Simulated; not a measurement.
# C5H10Si2: results and run times by method

C5H10Si2 (SMILES CC1=CC=C[SiH]1[SiH3]) has 17 atoms, and is taken here as neutral and with spin multiplicity 1. A run at the r²SCAN-D4/def2-SVP level (156 basis functions) took 6.9 s, on 2 threads of an Intel Xeon at 2.5 GHz (Skylake/Cascade Lake). Every run below took under ten seconds.

Neighbour distances include: Si–Si 2.31 Å, Si–C 1.88 to 1.90 Å, C–C 1.34 to 1.49 Å, Si–H 1.46 to 1.47 Å. Single points, computed with an electronic-structure code. Hardware for each run: 2 threads of an Intel Xeon at 2.5 GHz (Skylake/Cascade Lake).

| Method | Basis | Energy (hartree) | HOMO–LUMO gap (eV) | Wall time | Notes |
| --- | --- | --- | --- | --- | --- |
| r²SCAN-D4 | def2-SVP (156 functions) | −774.99667 | 3.48 | 6.9 s | no search from other starts |
| HF | STO-3G (53 functions) | −764.03305 | – | 1.1 s |  |

No cost ratio is given, since the runs differ in settings.

The r²SCAN-D4/def2-SVP run was launched with `dft run input.yaml --threads 2 --pin off --max-ram 5220MiB --events-out events.jsonl --progress --plain --runs-dir runs`.

Times are wall-clock times, each measured once on a host shared with other jobs, which makes it rough. The program was a development build of December 2026, and later builds may differ in speed. Unless noted, its times include a search for a lower state from other starts. Results belong to these settings; their convergence is not shown here.
